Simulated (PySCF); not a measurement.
# Timings for HoF2: PBE and ωB97X

HoF2 has 3 atoms, and is taken here with a charge of +1 and with spin multiplicity 1. A run at the ωB97X level (61 basis functions) took 1.8 s in PySCF, on 2 threads of an Arm Neoverse V2, building on an earlier run. Every run below took under ten seconds.

Neighbour distances: Ho–F 1.92 Å. Single points with forces, computed with PySCF 2.14.0. Settings: Ho lcecp-1-SVP with ECP56, F def2-SVP (61 functions); density fitting; 10 f electrons in the core, outside the multiplicity; started from an earlier run. Hardware for each run: 2 threads of an Arm Neoverse V2.

| Method | Energy (hartree) | HOMO–LUMO gap (eV) | Wall time |
| --- | --- | --- | --- |
| PBE | −236.91232 | 5.30 | 1.6 s |
| ωB97X | −237.04340 | 12.62 | 1.8 s |

No ratio is drawn from the two times, because of a start from an earlier run.

The ωB97X run was launched with `OMP_NUM_THREADS=2 python run.py`.

Each time is the wall time of a single run on a shared host, where other jobs can slow it. Results belong to these settings; their convergence is not shown here.
